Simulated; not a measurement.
# What PBE and HSE06 cost for Ge20F4

The system is a slab of composition Ge20F4. A run at the HSE06 level (24 atoms, 4×6×1 k mesh) needed 55 min, on 4 threads of an Arm Neoverse V2.

Cell: 24 atoms, edges of 8.148, 4.074 and 30.125 Å, angles of 90°. Single points with fields on a grid, computed with an electronic-structure code. Settings: plane waves to 420 eV with PAW (an earlier set); no spin polarisation. Each run used 4 threads of an Arm Neoverse V2.

| Method | k mesh | Gap (eV) | Largest force (eV/Å) | Wall time | Notes |
| --- | --- | --- | --- | --- | --- |
| PBE | 6×10×1 | 0.34 | 0.025 | 4.6 min | also forces |
| HSE06 | 4×6×1 | 1.01 | – | 55 min |  |

No ratio is drawn from the two times, since the runs differ in settings.

Another structure of this composition, at the start: 24 atoms, edges of 7.995, 3.998 and 29.882 Å, angles of 90°. Relaxation of the atoms, computed with an electronic-structure code. Settings: plane waves to 500 eV with PAW (an earlier set); a 3×5×1 k mesh; no spin polarisation. r²SCAN+rVV10 took 7.1 min on 4 threads of an Intel Xeon Platinum 8488C (Sapphire Rapids). Result: gap 0.87 eV.

The HSE06 run was launched with `dft run input.yaml --threads 4 --pin off --max-ram 12288MiB --backend cpu --events-out ev --progress --plain --runs-dir out`.

Times are wall-clock times, each measured once on a shared host, where other jobs can slow it. The times of the program are those of a development build of December 2026. Gaps lie between the cell's highest filled and lowest empty level on the k mesh. Results belong to these settings; their convergence is not shown here.
